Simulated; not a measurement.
Si2N2H6O2: results and run times by method

Si2N2H6O2 has 12 atoms, and is taken here as neutral and with spin multiplicity 1. A run at the CCSD(T)/def2-TZVPP level (292 basis functions) needed 6.5 s, on one NVIDIA H100 GPU and 2 threads of an AMD EPYC 7R13 (Zen 3). Every run below took under ten seconds.

Neighbour distances include: Si–Si 2.51 Å, Si–O 1.64 Å, Si–N 1.73 Å, Si–H 1.48 Å. Single points, computed with an electronic-structure code. Hardware for each run: one NVIDIA H100 GPU and 2 threads of an AMD EPYC 7R13 (Zen 3).

Method     Basis                       Energy (hartree)  Correlation energy (hartree)  HOMO–LUMO gap (eV)  Dipole (D)  Wall time  Notes
PBE-D4     def2-TZVPP (292 functions)  −842.32323        –                             5.77                1.49        4.3 s      also forces
r²SCAN-D4  def2-TZVPP (292 functions)  −842.73099        –                             6.70                1.51        4.3 s      also forces
PBE0-D4    def2-TZVPP (292 functions)  −842.38783        –                             8.04                –           6.0 s
ωB97M-V    def2-TZVPP (292 functions)  −842.79511        –                             11.76               1.46        3.9 s      also forces
ωB97X-V    def2-TZVPP (292 functions)  −842.73328        –                             12.33               –           3.7 s
B2PLYP     def2-TZVPP (292 functions)  −842.49420        –                             –                   –           5.5 s      14 frozen orbitals
MP2        def2-QZVPP (548 functions)  −841.60642        −1.21487                      –                   –           6.5 s      14 frozen orbitals
CCSD(T)    def2-TZVPP (292 functions)  −841.55826        −1.19893                      –                   –           6.5 s      14 frozen orbitals

No ratio to PBE-D4/def2-TZVPP is drawn for the higher levels, because of different settings or a GPU on a shared host.

The CCSD(T)/def2-TZVPP run was launched with:
    dft run in.yaml --threads 2 --pin off --events-out ev --progress --plain --max-ram 32768MiB --backend cuda --devices 0, --max-vram 18GiB

Each time is the wall time of a single run on a host shared with other jobs, which makes it rough. Other jobs may have used the GPU too. The program was a development build of December 2026, and later builds may differ in speed. Unless noted, its times include a search for a lower state from other starts. Results belong to these settings; their convergence is not shown here.
